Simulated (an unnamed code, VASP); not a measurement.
# What r²SCAN cost for YW3

The system is a crystal of composition YW3. A relaxation of cell and atoms at the r²SCAN level (4 atoms, 4×4×4 k mesh) took 26 s in the unnamed code, on 1 thread of an Arm Neoverse V2.

Starting cell: 4 atoms, space group Pm-3m, edges of 4.554 Å, angles of 90°, 23.61 Å³ per atom. Relaxation of cell and atoms, computed with the unnamed code. Settings: plane waves to 500 eV with PAW; a 4×4×4 k mesh; no spin polarisation. r²SCAN took 26 s on 1 thread of an Arm Neoverse V2. Result: relaxed volume 28.47 Å³/atom, no gap.

Starting cell: 4 atoms, space group Pm-3m, edges of 4.214 Å, angles of 90°, 18.70 Å³ per atom. Relaxation of cell and atoms, computed with VASP 6.6.1. Settings: plane waves to 600 eV with PAW (W_sv, Y_sv); a 12×12×12 k mesh; no spin polarisation; PBE. Result: relaxed volume 18.79 Å³/atom, no gap.

The r²SCAN run was launched with `dft run input.yaml --threads 1 --pin off --max-ram 2560MiB --backend cpu --events-out ev --progress --plain --runs-dir out`.

Each time is the wall time of a single run on a host shared with other jobs, which makes it rough. The times of the unnamed code are those of a development build of December 2026. The results hold for the settings shown, and need not be converged.
